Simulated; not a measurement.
# C5H4ClF at 3 levels of theory: results, times and hardware

C5H4ClF (SMILES FC1=C(Cl)CC=C1) has 11 atoms, and is taken here as neutral and with spin multiplicity 1. A run at the CCSD(T)/def2-SVP level (122 basis functions) needed 33 s, on 2 threads of an AMD EPYC 7R43 (Zen 3). Every run below took under a minute.

Neighbour distances: C–Cl 1.72 Å, C–F 1.33 Å, C–C 1.35 to 1.51 Å, C–H 1.09 to 1.11 Å. Single points, run with an electronic-structure code. Hardware for each run: 2 threads of an AMD EPYC 7R43 (Zen 3).

| Method | Basis | Energy (hartree) | Correlation energy (hartree) | Wall time | Notes |
| --- | --- | --- | --- | --- | --- |
| MP2 | def2-TZVPP (284 functions) | −751.90700 | −1.22482 | 21 s | 11 frozen orbitals |
| CCSD(T) | def2-SVP (122 functions) | −751.23658 | −1.05112 | 33 s | 11 frozen orbitals |

No ratio is drawn from the two times, since the runs differ in settings.

Another geometry was used too. Neighbour distances: C–Cl 1.71 Å, C–F 1.34 Å, C–C 1.34 to 1.50 Å, C–H 1.07 to 1.09 Å. Single point, computed with an electronic-structure code. Settings: def2-SVP (122 functions); no search from other starts. r²SCAN-D4 took 2.9 s on 2 threads of an AMD EPYC 7R43 (Zen 3). Result: energy −752.38910 hartree.

The CCSD(T)/def2-SVP run was launched with `dft run input.yaml --threads 2 --pin off --max-ram 4350MiB --events-out events.jsonl --progress --plain --runs-dir runs`.

Times are wall-clock times, each measured once on a host shared with other jobs, which makes it rough. The times of the program are those of a development build of December 2026. Unless noted, its times include a search for a lower state from other starts. The results hold for the settings shown, and need not be converged.
